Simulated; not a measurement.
# How long does CCSD(T) take for C5H2BrNSe?

C5H2BrNSe (SMILES C#Cc1nc[se]c1Br) has 10 atoms, and is taken here as neutral and with spin multiplicity 1. A run at the CCSD(T)/def2-SVP level (158 basis functions) needed 70 s, on 4 threads of an Arm Neoverse V1.

Neighbour distances include: C–Br 1.87 Å, C–Se 1.87 to 1.90 Å, C–N 1.29 to 1.38 Å, C–C 1.21 to 1.43 Å. Single points, computed with an electronic-structure code. Hardware for each run: 4 threads of an Arm Neoverse V1.

| Method | Basis | Energy (hartree) | Correlation energy (hartree) | Wall time | Notes |
| --- | --- | --- | --- | --- | --- |
| MP2 | def2-TZVPP (310 functions) | −5218.70707 | −1.51557 | 14 s | 24 frozen orbitals |
| CCSD(T) | def2-SVP (158 functions) | −5217.63117 | −1.33214 | 70 s | 24 frozen orbitals |

No ratio is drawn from the two times, since the runs differ in settings.

Another geometry was used too. Neighbour distances include: C–Br 1.88 Å, C–Se 1.87 to 1.89 Å, C–N 1.27 to 1.36 Å, C–C 1.20 to 1.41 Å. Single point, run with an electronic-structure code. Settings: def2-SVP (158 functions); no search from other starts. r²SCAN-D4 took 2.8 s on 4 threads of an Arm Neoverse V1. Result: energy −5221.16276 hartree.

The CCSD(T)/def2-SVP run was launched with `dft run input.yaml --threads 4 --pin off --max-ram 7830MiB --events-out events.jsonl --progress --plain --runs-dir runs`.

Each time is the wall time of a single run on a host shared with other jobs, which makes it rough. The program was a development build of December 2026, and later builds may differ in speed. Unless noted, its times include a search for a lower state from other starts. The results hold for the settings shown, and need not be converged.
